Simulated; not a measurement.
# The cost of calculations on Ba2HfS4

The system is a crystal of composition Ba2HfS4. A relaxation of cell and atoms at the r²SCAN+rVV10 level (7 atoms, 4×4×6 k mesh) needed 87 s, on 2 threads of an AMD EPYC 7R13 (Zen 3). Every run below took under five minutes.

Starting cell: 7 atoms, space group P4/mmm, edges of 7.200, 7.200 and 3.955 Å, angles of 90°, 29.29 Å³ per atom. Relaxation of cell and atoms, run with an electronic-structure code. Settings: plane waves to 500 eV with PAW; a 4×4×6 k mesh; no spin polarisation. r²SCAN+rVV10 took 87 s on 2 threads of an AMD EPYC 7R13 (Zen 3). Result: relaxed volume 30.28 Å³/atom, no gap.

Starting cell: 7 atoms, space group P4/mmm, edges of 6.940, 6.940 and 4.028 Å, angles of 90°, 27.71 Å³ per atom. Relaxation of cell and atoms, computed with an electronic-structure code. Settings: plane waves to 420 eV with PAW; a 4×4×6 k mesh; no spin polarisation. PBEsol took 26 s on 2 threads of an AMD EPYC 7R13 (Zen 3). Result: relaxed volume 29.29 Å³/atom, no gap.

The r²SCAN+rVV10 run was launched with `dft run input.yaml --threads 2 --pin off --max-ram 20275MiB --backend cpu --events-out ev --progress --plain --runs-dir out`.

Each time is the wall time of a single run on a host shared with other jobs, which makes it rough. The program was a development build of December 2026, and later builds may differ in speed. The results hold for the settings shown, and need not be converged.
